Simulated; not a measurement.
# Timings for GaSiNH4: HF and r²SCAN

GaSiNH4 has 7 atoms, and is taken here with a charge of +1 and with spin multiplicity 2. A run at the r²SCAN-D4/def2-SVP level (84 basis functions) needed 4.5 s, on 1 thread of an Intel Xeon Platinum 8488C (Sapphire Rapids).

Neighbour distances: Ga–Si 2.79 Å, Si–H 1.50 Å, N–H 1.02 Å. No bond of normal length joins GaSiH and NH3, which come within 2.50 Å. Single points, run with an electronic-structure code. Settings: unrestricted. Hardware for each run: 1 thread of an Intel Xeon Platinum 8488C (Sapphire Rapids).
- r²SCAN-D4 (def2-SVP, 84 functions; no search from other starts): 4.5 s; energy −2270.74041 hartree
- HF (STO-3G, 36 functions): 7.2 s; energy −2242.41142 hartree

No ratio is drawn from the two times, since the runs differ in settings. ⟨S²⟩ of the unrestricted determinant reaches 1.79, against 0.75 for a pure spin state.

The r²SCAN-D4/def2-SVP run was launched with `dft run input.yaml --threads 1 --pin off --max-ram 2610MiB --events-out events.jsonl --progress --plain --runs-dir runs`.

Each time is the wall time of a single run on a shared host, where other jobs can slow it. The times of the program are those of a development build of December 2026. Unless noted, its times include a search for a lower state from other starts. Results belong to these settings; their convergence is not shown here.
